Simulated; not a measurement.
# What PBE and PBE0 cost for Ru2Br6

Ru2Br6 has 8 atoms, and is taken here with a charge of +1 and with spin multiplicity 2. A run at the PBE0-D4/def2-SVP level (254 basis functions) took 2.3 min, on 4 threads of an Arm Neoverse V2. Every run below took under five minutes.

Neighbour distances: Ru–Ru 2.16 Å, Ru–Br 2.37 Å. Single points, computed with an electronic-structure code. Settings: def2-SVP (254 functions); unrestricted; no search from other starts; core potential. Hardware for each run: 4 threads of an Arm Neoverse V2.

| Method | Energy (hartree) | Wall time | Notes |
| --- | --- | --- | --- |
| PBE-D4 | −15630.58940 | 81 s | started from an earlier run |
| r²SCAN-D4 | −15632.84402 | 2.6 min | started from an earlier run |
| PBE0-D4 | −15630.93293 | 2.3 min |  |

No ratio to PBE-D4 is drawn for r²SCAN-D4 or PBE0-D4, because of different settings or a start from an earlier run. ⟨S²⟩ of the unrestricted determinant reaches 1.42, against 0.75 for a pure spin state.

The PBE0-D4 run was launched with `dft run in.yaml --threads 4 --pin off --events-out ev --progress --plain --max-ram 6963MiB`.

Each time is the wall time of a single run on a shared host, where other jobs can slow it. The program was a development build of December 2026, and later builds may differ in speed. Results belong to these settings; their convergence is not shown here.
